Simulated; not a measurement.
# The cost of calculations on Si8O15F

The system is a supercell of composition Si8O15F. A run at the HSE06 level (24 atoms, 1×1×1 shifted k mesh) finished in 41 s, on 8 threads of an AMD EPYC 7R43 (Zen 3), building on an earlier run. Every run below took under a minute.

Cell: 24 atoms, edges of 8.726, 8.726 and 7.186 Å, angles of 65.7°, 65.7° and 48.6°, 15.27 Å³ per atom. Single points with forces, computed with an electronic-structure code. Settings: a 1×1×1 shifted k mesh; spin-polarised; total moment held. Each one ran with 8 threads of an AMD EPYC 7R43 (Zen 3).
- PBE (plane waves to 550 eV with PAW (an earlier set)): 5.4 s; gap 1.66 eV, largest force 0.010 eV/Å, net moment 1.00 μB
- r²SCAN (plane waves to 500 eV with PAW (an earlier set)): 8.4 s; gap 2.53 eV, largest force 0.612 eV/Å, net moment 1.00 μB
- HSE06 (plane waves to 420 eV with PAW (an earlier set); started from an earlier run; also populations, field gradients and analysis of states): 41 s; gap 3.10 eV, largest force 0.725 eV/Å, net moment 1.00 μB

No ratio to PBE is drawn for r²SCAN or HSE06, since the runs differ in settings.

The HSE06 run was launched with `dft run input.yaml --threads 8 --pin off --max-ram 18841MiB --backend cpu --events-out ev --progress --plain --runs-dir out`.

Times are wall-clock times, each measured once on a host shared with other jobs, which makes it rough. The program was a development build of December 2026, and later builds may differ in speed. With spin, its times can include a search for a lower state. Gaps lie between the cell's highest filled and lowest empty level on the k mesh. The 1×1×1 mesh is coarse, and a denser one would cost more. Results belong to these settings; their convergence is not shown here.
